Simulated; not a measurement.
# The cost of calculations on Li3SBr

The system is a crystal of composition Li3SBr. A run at the r²SCAN level (10 atoms, 6×6×6 k mesh) took 17 s, on 1 thread of an Intel Xeon 6975P-C (Granite Rapids). Every run below took under a minute.

Cell: 10 atoms, space group R3c, edges of 6.510 Å, angles of 59.4°, 19.26 Å³ per atom. Single points, computed with an electronic-structure code. Settings: a 6×6×6 k mesh; no spin polarisation. Hardware for each run: 1 thread of an Intel Xeon 6975P-C (Granite Rapids).
- PBE (plane waves to 420 eV with PAW; started from an earlier run; also analysis of states): 15 s; gap 4.01 eV
- r²SCAN (plane waves to 500 eV with PAW; also forces and stress): 17 s; gap 4.68 eV, pressure −0.3 GPa, largest force 0.014 eV/Å

No cost ratio is given, since the runs differ in settings.

The r²SCAN run was launched with `dft run input.yaml --threads 1 --pin off --max-ram 2560MiB --backend cpu --events-out ev --progress --plain --runs-dir out`.

Times are wall-clock times, each measured once on a shared host, where other jobs can slow it. The program was a development build of December 2026, and later builds may differ in speed. Gaps are read on the k mesh, which can miss the band edges. The results hold for the settings shown, and need not be converged.
